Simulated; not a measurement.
# C8H4N2: results and run times by method

C8H4N2 (SMILES C#Cc1ccnc(C#C)n1) has 14 atoms, and is taken here as neutral and with spin multiplicity 1. A run at the CCSD(T)/def2-SVP level (160 basis functions) took 3.0 min, on 2 threads of an Intel Xeon at 2.5 GHz (Skylake/Cascade Lake). Every run below took under five minutes.

Neighbour distances: C–N 1.33 to 1.34 Å, C–C 1.21 to 1.44 Å, C–H 1.07 to 1.10 Å. Single points, run with an electronic-structure code. Hardware for each run: 2 threads of an Intel Xeon at 2.5 GHz (Skylake/Cascade Lake).
- MP2 (def2-TZVPP, 366 functions; 10 frozen orbitals): 70 s; energy −415.77211 hartree, correlation energy −1.59485 hartree
- CCSD(T) (def2-SVP, 160 functions; 10 frozen orbitals): 3.0 min; energy −415.12903 hartree, correlation energy −1.41563 hartree

No cost ratio is given, since the runs differ in settings.

Another geometry was used too. Neighbour distances: C–N 1.32 to 1.33 Å, C–C 1.20 to 1.42 Å, C–H 1.05 to 1.08 Å. Single point, computed with an electronic-structure code. Settings: def2-SVP (160 functions); no search from other starts. r²SCAN-D4 took 6.6 s on 2 threads of an Intel Xeon at 2.5 GHz (Skylake/Cascade Lake). Result: energy −416.05672 hartree, HOMO–LUMO gap 3.53 eV.

The CCSD(T)/def2-SVP run was launched with `dft run input.yaml --threads 2 --pin off --max-ram 5220MiB --events-out events.jsonl --progress --plain --runs-dir runs`.

Times are wall-clock times, each measured once on a host shared with other jobs, which makes it rough. The program was a development build of December 2026, and later builds may differ in speed. Unless noted, its times include a search for a lower state from other starts. Results belong to these settings; their convergence is not shown here.
